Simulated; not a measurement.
# C5P: results and run times by method

The system is a crystal of composition C5P. A run at the r²SCAN level (12 atoms, 12×12×12 k mesh) took 2.1 min, on 1 thread of an Arm Neoverse V1. Every run below took under ten minutes.

Cell: 12 atoms, space group R-3m, edges of 18.066 Å, angles of 8.4°, 9.09 Å³ per atom. Single points with forces and stress, computed with an electronic-structure code. Settings: a 12×12×12 k mesh; no spin polarisation. Each one ran with 1 thread of an Arm Neoverse V1.

| Method | Basis | Gap (eV) | Pressure (GPa) | Largest force (eV/Å) | Wall time | Notes |
| --- | --- | --- | --- | --- | --- | --- |
| PBE | PAW, 420 eV | 1.61 | 0.0 | 0.006 | 5.0 min | also bands on a path, DOS and populations |
| r²SCAN | PAW, 500 eV | 1.76 | −2.6 | 0.521 | 2.1 min |  |

No ratio is drawn from the two times, since the runs differ in settings.

The r²SCAN run was launched with `dft run input.yaml --threads 1 --pin off --max-ram 2560MiB --backend cpu --events-out ev --progress --plain --runs-dir out`.

Each time is the wall time of a single run on a shared host, where other jobs can slow it. The program was a development build of December 2026, and later builds may differ in speed. Gaps are read on the k mesh, which can miss the band edges. The results hold for the settings shown, and need not be converged.
